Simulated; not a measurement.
# The cost of calculations on CHBF2

CHBF2 has 5 atoms, and is taken here as neutral and with spin multiplicity 1. A run at the CCSD(T)/def2-TZVPP level (138 basis functions) took 12 s, on 2 threads of an Intel Xeon Platinum 8488C (Sapphire Rapids).

Neighbour distances: C–F 1.36 Å, B–F 1.28 Å, B–C 1.39 Å, C–H 1.08 Å. Single points, run with an electronic-structure code. Settings: def2-TZVPP (138 functions). Hardware for each run: 2 threads of an Intel Xeon Platinum 8488C (Sapphire Rapids).
- PBE-D4: 0.80 s; energy −263.03579 hartree
- r²SCAN-D4: 1.6 s; energy −263.18680 hartree
- B3LYP-D4: 1.0 s; energy −263.32179 hartree
- PBE0-D4: 1.0 s; energy −263.03802 hartree, HOMO–LUMO gap 4.72 eV
- ωB97M-V: 3.0 s; energy −263.23956 hartree
- CCSD(T) (4 frozen orbitals): 12 s; energy −262.85569 hartree, correlation energy −0.77563 hartree

With matching settings and hardware, ωB97M-V took about 1.9 times as long as r²SCAN-D4, and CCSD(T) about 7.2 times.

The CCSD(T) run was launched with `dft run in.yaml --threads 2 --pin off --events-out ev --progress --plain --max-ram 4352MiB`.

Times are wall-clock times, each measured once on a shared host, where other jobs can slow it. The times of the program are those of a development build of December 2026. Unless noted, its times include a search for a lower state from other starts. The results hold for the settings shown, and need not be converged.
